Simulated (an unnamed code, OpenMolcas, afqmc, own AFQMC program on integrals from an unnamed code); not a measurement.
# What PBE and full CI cost for B2

B2 has 2 atoms, and is taken here as neutral and with spin multiplicity 1. A run at the full CI/cc-pVTZ level (60 basis functions) finished in 75 s in the unnamed code, on one NVIDIA H100 GPU and 2 threads of an AMD EPYC 7R13 (Zen 3).

No bond of normal length joins B and B, which come within 2.68 Å. The geometry need not be a minimum. Single points, run with the unnamed code.

| Method | Basis | Energy (hartree) | Correlation energy (hartree) | Wall time | Hardware | Notes |
| --- | --- | --- | --- | --- | --- | --- |
| LDA | cc-pVTZ (60 functions) | −48.76228 | – | 2.5 s | 1 thread, AMD EPYC 7R13 (Zen 3) | unrestricted |
| PBE | cc-pVTZ (60 functions) | −49.26983 | – | 5.0 s | 1 thread, AMD EPYC 7R13 (Zen 3) | unrestricted |
| r²SCAN | cc-pVTZ (60 functions) | −49.31374 | – | 12 s | 1 thread, AMD EPYC 7R13 (Zen 3) | unrestricted |
| HF | cc-pVTZ (60 functions) | −49.06920 | – | 1.6 s | 1 thread, AMD EPYC 7R13 (Zen 3) | unrestricted |
| B3LYP | cc-pVTZ (60 functions) | −49.36173 | – | 3.5 s | 1 thread, AMD EPYC 7R13 (Zen 3) | unrestricted |
| PBE0 | cc-pVTZ (60 functions) | −49.27345 | – | 2.5 s | 1 thread, AMD EPYC 7R13 (Zen 3) | unrestricted |
| ωB97M-V | cc-pVTZ (60 functions) | −49.32647 | – | 6.0 s | 1 thread, AMD EPYC 7R13 (Zen 3) | unrestricted |
| B2PLYP | cc-pVTZ (60 functions) | −49.29470 | – | 4.0 s | 1 thread, AMD EPYC 7R13 (Zen 3) | 2 frozen orbitals; unrestricted |
| MP2 | pcseg-2 (60 functions) | −49.15466 | −0.12157 | 0.42 s | 1 thread, AMD EPYC 7B13 (Zen 3) | 2 frozen orbitals |
| RPA@PBE | cc-pVTZ (60 functions) | −49.33338 | −0.29567 | 8.0 s | 1 thread, AMD EPYC 7R13 (Zen 3) | 2 frozen orbitals; unrestricted |
| MRCISD+Q(2,2) | cc-pVTZ (60 functions) | −49.22974 | – | 18 s | 1 × NVIDIA H100 + 2 threads, AMD EPYC 7R13 (Zen 3) | frozen core |
| CCSD(T) | cc-pVTZ (60 functions) | −49.22472 | −0.18635 | 0.64 s | 1 thread, AMD EPYC 7R13 (Zen 3) | 2 frozen orbitals |
| CCSDT(Q) | cc-pVTZ (60 functions) | −49.22678 | −0.18841 | 8.0 s | 1 thread, AMD EPYC 7R13 (Zen 3) | 2 frozen orbitals |
| CCSDTQ | cc-pVTZ (60 functions) | −49.22692 | −0.18855 | 30 s | 1 × NVIDIA H100 + 2 threads, AMD EPYC 7R13 (Zen 3) | 2 frozen orbitals |
| full CI | cc-pVTZ (60 functions) | −49.22697 | – | 75 s | 1 × NVIDIA H100 + 2 threads, AMD EPYC 7R13 (Zen 3) | 2 frozen orbitals |

No ratio to PBE/cc-pVTZ is drawn for the higher levels, because of different hardware or settings or searches for a lower state. ⟨S²⟩ of the unrestricted determinant reaches 1.15, against 0.00 for a pure spin state. CCSDTQ/cc-pVTZ lies 2.20 millihartree below CCSD(T)/cc-pVTZ.

Another geometry was used too. Neighbour distances: B–B 1.64 Å. Single point, computed with afqmc (an in-house AFQMC program). Settings: cc-pVQZ (110 functions); 6 correlated electrons; integrals made beforehand. AFQMC/HF (phaseless, with the HF trial state; statistical error 1.03 millihartree) result: energy −49.25958 hartree.

Another geometry was used too. Neighbour distances: B–B 1.41 Å. Single points, computed with OpenMolcas 26.06. Settings: 3-21G (18 functions). Hardware for each run: 1 thread of an Intel Xeon 6975P-C (Granite Rapids).

| Method | Energy (hartree) | Correlation energy (hartree) | HOMO–LUMO gap (eV) | Notes |
| --- | --- | --- | --- | --- |
| PBE | −48.97633 | – | 0.50 |  |
| r²SCAN | −49.01733 | – | 0.11 |  |
| HF | −48.63076 | – | 6.01 |  |
| PBE0 | −48.97551 | – | 1.75 |  |
| B2PLYP | −48.89566 | – | – | 2 frozen orbitals |
| MP2 | −48.74394 | −0.11318 | – | 2 frozen orbitals |
| CISD | −48.80478 | −0.17402 | – | 2 frozen orbitals |
| CCSD(T) | −48.76764 | −0.13688 | – | 2 frozen orbitals |

No ratio to PBE is drawn for the higher levels, because of a very short run. MP2 gives 83 % of the correlation energy of CCSD(T).

The full CI/cc-pVTZ run was launched with `dft run in.yaml --threads 2 --pin off --events-out ev --progress --plain --max-ram 24576MiB --backend cuda --devices 0, --max-vram 18GiB`.

Each time is the wall time of a single run on a host shared with other jobs, which makes it rough. Other jobs may have used the GPU too. The times of the unnamed code are those of a development build of December 2026. Unless noted, its times include a search for a lower state from other starts. The results hold for the settings shown, and need not be converged.
